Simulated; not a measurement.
# Timings for CH7BFN: r²SCAN, CCSD(T) and more

CH7BFN (SMILES C[BH-]([NH3+])F) has 11 atoms, and is taken here as neutral and with spin multiplicity 1. A run at the CCSD(T)/def2-SVP level (91 basis functions) needed 17 s, on 1 thread of an Intel Xeon at 2.5 GHz (Skylake/Cascade Lake).

Neighbour distances include: B–F 1.41 Å, B–N 1.68 Å, B–C 1.61 Å, N–H 1.03 Å. Single points, run with an electronic-structure code. Each run used 1 thread of an Intel Xeon at 2.5 GHz (Skylake/Cascade Lake).
- PBE0 (def2-TZVPD, 214 functions; also forces): 19 s; energy −221.68680 hartree, HOMO–LUMO gap 6.92 eV, dipole 5.31 D
- MP2 (def2-TZVPP, 222 functions; 4 frozen orbitals): 14 s; energy −221.46337 hartree, correlation energy −0.78032 hartree
- CCSD(T) (def2-SVP, 91 functions; 4 frozen orbitals): 17 s; energy −221.09767 hartree, correlation energy −0.67502 hartree

No ratio to PBE0/def2-TZVPD is drawn for MP2/def2-TZVPP or CCSD(T)/def2-SVP, since the runs differ in settings.

Another geometry was used too. Neighbour distances include: B–F 1.39 Å, B–N 1.69 Å, B–C 1.61 Å, N–H 1.01 to 1.02 Å. Single point, run with an electronic-structure code. Settings: def2-SVP (91 functions); no search from other starts. r²SCAN-D4 took 4.2 s on 1 thread of an Intel Xeon at 2.5 GHz (Skylake/Cascade Lake). Result: energy −221.55315 hartree.

The CCSD(T)/def2-SVP run was launched with `dft run input.yaml --threads 1 --pin off --max-ram 2610MiB --events-out events.jsonl --progress --plain --runs-dir runs`.

Each time is the wall time of a single run on a host shared with other jobs, which makes it rough. The times of the program are those of a development build of December 2026. Unless noted, its times include a search for a lower state from other starts. Results belong to these settings; their convergence is not shown here.
